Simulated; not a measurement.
# How long does CCSD(T) take for C4H10Si?

C4H10Si (SMILES C=C(C)C[SiH3]) has 15 atoms, and is taken here as neutral and with spin multiplicity 1. A run at the CCSD(T)/def2-TZVPP level (306 basis functions) needed 16 min, on 4 threads of an Arm Neoverse V2.

Neighbour distances: Si–C 1.89 Å, C–C 1.33 to 1.50 Å, Si–H 1.49 Å, C–H 1.08 to 1.10 Å. Single points, run with an electronic-structure code. Each run used 4 threads of an Arm Neoverse V2.

| Method | Basis | Energy (hartree) | Correlation energy (hartree) | HOMO–LUMO gap (eV) | Dipole (D) | Wall time | Notes |
| --- | --- | --- | --- | --- | --- | --- | --- |
| LDA | def2-TZVPP (306 functions) | −445.29951 | – | 5.04 | – | 1.8 s |  |
| BLYP-D4 | def2-TZVPP (306 functions) | −447.90771 | – | 5.09 | – | 2.7 s |  |
| B97M-V | def2-TZVPP (306 functions) | −447.91459 | – | 5.58 | – | 12 s |  |
| r²SCAN-D4 | def2-TZVPP (306 functions) | −447.85504 | – | 5.53 | 0.77 | 6.5 s | also forces |
| CAM-B3LYP-D4 | def2-TZVPP (306 functions) | −447.90217 | – | 9.57 | – | 4.6 s |  |
| HSE06-D4 | def2-TZVPP (306 functions) | −447.65053 | – | 6.38 | – | 4.1 s |  |
| PBE0-D4 | def2-TZVPP (306 functions) | −447.66821 | – | 7.16 | – | 3.9 s |  |
| B2PLYP | def2-TZVPP (306 functions) | −447.70559 | – | – | – | 7.5 s | 9 frozen orbitals |
| MP2 | def2-QZVPP (598 functions) | −447.15326 | −0.86030 | – | – | 37 s | 9 frozen orbitals |
| RPA@PBE | def2-TZVPP (306 functions) | −447.62642 | −1.40432 | – | – | 7.0 s | 9 frozen orbitals |
| CCSD(T) | def2-TZVPP (306 functions) | −447.18194 | −0.90533 | – | – | 16 min | 9 frozen orbitals |

At the same numerical settings on the same kind of machine, B2PLYP/def2-TZVPP took about 4.3 times as long as LDA/def2-TZVPP, RPA@PBE/def2-TZVPP about 4.0 times and CCSD(T)/def2-TZVPP about 550 times. No ratio to LDA/def2-TZVPP is drawn for r²SCAN-D4/def2-TZVPP or MP2/def2-QZVPP, since the runs differ in settings.

The CCSD(T)/def2-TZVPP run was launched with `dft run in.yaml --threads 4 --pin off --events-out ev --progress --plain --max-ram 10444MiB`.

Each time is the wall time of a single run on a host shared with other jobs, which makes it rough. The times of the program are those of a development build of December 2026. Unless noted, its times include a search for a lower state from other starts. Results belong to these settings; their convergence is not shown here.
